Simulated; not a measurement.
# How long does CCSD(T) take for CH7FSeSi2?

CH7FSeSi2 (SMILES C[SiH2][Se][SiH2]F) has 12 atoms, and is taken here as neutral and with spin multiplicity 1. A run at the CCSD(T)/def2-SVP level (131 basis functions) took 14 s, on 4 threads of an Arm Neoverse V1. Every run below took under a minute.

Neighbour distances include: Si–Se 2.26 to 2.31 Å, Si–F 1.63 Å, Si–C 1.87 Å, Si–H 1.49 Å. Single points, computed with an electronic-structure code. Hardware for each run: 4 threads of an Arm Neoverse V1.
- MP2 (def2-TZVPP, 292 functions; 21 frozen orbitals): 6.3 s; energy −3120.25786 hartree, correlation energy −0.95037 hartree
- CCSD(T) (def2-SVP, 131 functions; 21 frozen orbitals): 14 s; energy −3119.46010 hartree, correlation energy −0.83582 hartree

No ratio is drawn from the two times, since the runs differ in settings.

Another geometry was used too. Neighbour distances include: Si–Se 2.26 to 2.32 Å, Si–F 1.61 Å, Si–C 1.89 Å, Si–H 1.45 to 1.46 Å. Single point, run with an electronic-structure code. Settings: def2-SVP (131 functions); no search from other starts. r²SCAN-D4 took 1.8 s on 4 threads of an Arm Neoverse V1. Result: energy −3122.10330 hartree.

The CCSD(T)/def2-SVP run was launched with `dft run input.yaml --threads 4 --pin off --max-ram 7830MiB --events-out events.jsonl --progress --plain --runs-dir runs`.

Times are wall-clock times, each measured once on a host shared with other jobs, which makes it rough. The program was a development build of December 2026, and later builds may differ in speed. Unless noted, its times include a search for a lower state from other starts. Results belong to these settings; their convergence is not shown here.
